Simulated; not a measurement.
# How long does RPA@PBE take for ZrF2?

ZrF2 has 3 atoms, and is taken here as neutral and with spin multiplicity 5, which need not be its ground state. A run at the RPA@PBE/def2-SVP level (59 basis functions) finished in 20 s, on 1 thread of an AMD EPYC 7R13 (Zen 3). Every run below took under five minutes.

Neighbour distances: Zr–F 1.91 Å. Single points, run with an electronic-structure code. Settings: def2-SVP (59 functions); unrestricted; core potential. Hardware for each run: 1 thread of an AMD EPYC 7R13 (Zen 3).

| Method | Energy (hartree) | Correlation energy (hartree) | Wall time | Notes |
| --- | --- | --- | --- | --- |
| PBE | −246.23071 | – | 24 s |  |
| B97M-V | −246.31953 | – | 2.0 min |  |
| r²SCAN | −246.34050 | – | 59 s |  |
| HF | −245.09737 | – | 4.3 s |  |
| B3LYP | −246.40258 | – | 6.5 s |  |
| PBE0 | −246.18512 | – | 6.0 s |  |
| ωB97M-V | −246.22879 | – | 24 s |  |
| B2PLYP | −246.06502 | – | 13 s | 6 frozen orbitals |
| RPA@PBE | −245.73555 | −0.73062 | 20 s | 6 frozen orbitals |

No ratio to PBE is drawn for the higher levels, because of searches for a lower state.

The RPA@PBE run was launched with `dft run in.yaml --threads 1 --pin off --events-out ev --progress --plain --max-ram 4096MiB --backend cpu`.

Each time is the wall time of a single run on a shared host, where other jobs can slow it. The program was a development build of December 2026, and later builds may differ in speed. Unless noted, its times include a search for a lower state from other starts. The results hold for the settings shown, and need not be converged.
